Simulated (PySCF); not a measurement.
# What ωB97X-D and PBE0 cost for C8H8OS

C8H8OS (SMILES C=CS(=O)c1ccccc1) has 18 atoms, and is taken here as neutral and with spin multiplicity 1. A run at the PBE0/def2-SVPD level (274 basis functions) finished in 23 s in PySCF, on 1 thread of an Arm Neoverse V2. Every run below took under a minute.

Neighbour distances: S–O 1.50 Å, C–S 1.80 to 1.81 Å, C–C 1.33 to 1.40 Å, C–H 1.09 to 1.10 Å. NMR calculation with field gradients and fields on a grid, computed with PySCF 2.14.0 (with in-house routines). Settings: pcSseg-1 (217 functions); density fitting; continuum solvent, chloroform. ωB97X-D took 51 s on 1 thread of an Arm Neoverse V2. Result: mean C shielding 46.3 ppm, mean H shielding 23.98 ppm, HOMO–LUMO gap 9.59 eV.

The geometry is the same as above. Single point, run with PySCF 2.14.0 (with in-house routines). Settings: def2-SVPD (274 functions); density fitting; continuum solvent, chloroform. PBE0 took 23 s on 1 thread of an Arm Neoverse V2. Result: energy −782.04599 hartree, HOMO–LUMO gap 6.04 eV, dipole 4.95 D.

Each time is the wall time of a single run on a host shared with other jobs, which makes it rough. The results hold for the settings shown, and need not be converged.
